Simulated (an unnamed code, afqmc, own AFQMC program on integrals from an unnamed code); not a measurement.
How long does AFQMC/CISD take for GeSiH4O?

GeSiH4O has 7 atoms, and is taken here as neutral and with spin multiplicity 1. A run at the AFQMC/CISD/def2-TZVP level (140 basis functions) needed 6.1 min in afqmc, on one NVIDIA H100 GPU and 2 threads of an AMD EPYC 7R13 (Zen 3), building on an earlier run.

Neighbour distances: Ge–Si 2.51 Å, Ge–O 1.79 Å, Si–H 1.50 to 1.51 Å, O–H 0.97 Å. Single points, computed with the unnamed code.

Method   Basis                       Energy (hartree)  Correlation energy (hartree)  Hardware                                           Notes
PBE      def2-TZVP (140 functions)   −2443.61817       –                             1 thread, AMD EPYC 7R13 (Zen 3)                    unrestricted
r²SCAN   def2-TZVP (140 functions)   −2444.08612       –                             1 thread, AMD EPYC 7R13 (Zen 3)                    unrestricted
HF       def2-TZVP (140 functions)   −2441.52921       –                             1 × NVIDIA H100 + 1 thread, AMD EPYC 7R13 (Zen 3)  unrestricted
B3LYP    def2-TZVP (140 functions)   −2444.23823       –                             1 thread, AMD EPYC 7R13 (Zen 3)                    unrestricted
PBE0     def2-TZVP (140 functions)   −2443.69499       –                             1 thread, AMD EPYC 7R13 (Zen 3)                    unrestricted
ωB97M-V  def2-TZVP (140 functions)   −2443.99520       –                             1 thread, AMD EPYC 7R13 (Zen 3)                    unrestricted
B2PLYP   def2-TZVP (140 functions)   −2443.57568       –                             1 thread, AMD EPYC 7R13 (Zen 3)                    20 frozen orbitals; unrestricted
CCSD(T)  def2-TZVPP (177 functions)  −2442.05584       −0.52462                      1 × NVIDIA H100 + 1 thread, AMD EPYC 7R13 (Zen 3)  20 frozen orbitals
CCSD(T)  def2-QZVPP (336 functions)  −2442.14279       −0.55675                      1 × NVIDIA H100 + 1 thread, AMD EPYC 7R13 (Zen 3)  20 frozen orbitals

No ratio to PBE/def2-TZVP is drawn for the higher levels, because of different hardware or settings or searches for a lower state.

The geometry is the same as above. Single point, run with afqmc (an in-house AFQMC program). Settings: def2-TZVP (140 functions); unrestricted; 18 correlated electrons; integrals made beforehand. AFQMC/CISD (phaseless, with the CISD trial state; statistical error 0.33 millihartree; time includes a release of the constraint) took 6.1 min on one NVIDIA H100 GPU and 2 threads of an AMD EPYC 7R13 (Zen 3). Result: energy −2442.04280 hartree.

Neighbour distances at the start: Ge–Si 2.25 Å, Ge–O 1.77 Å, Si–H 1.46 to 1.52 Å, O–H 1.05 Å. Geometry optimisation, computed with the unnamed code. Settings: def2-SVP (84 functions); PBE0 on one NVIDIA H100 GPU and 1 thread of an AMD EPYC 7R13 (Zen 3). Result: energy −2443.23526 hartree, dipole 0.55 D.

The AFQMC/CISD/def2-TZVP run was launched with:
    afqmc ham --method phaseless --trial cisd --walkers 2000 --populations 20 --least-time 60 --time-step 0.005 --steps-per-block 50 --equilibration-blocks 28 --max-blocks 4000 --target-error 0.00026 --factor-cut 1e-05 --start spin_pure --seed 9718 --release-times 0.24,0.51,0.99,1.5 --release-step 0.03 --release-every 4 --taylor-order 6

Each time is the wall time of a single run on a shared host, where other jobs can slow it. Other jobs may have used the GPU too. The results hold for the settings shown, and need not be converged.
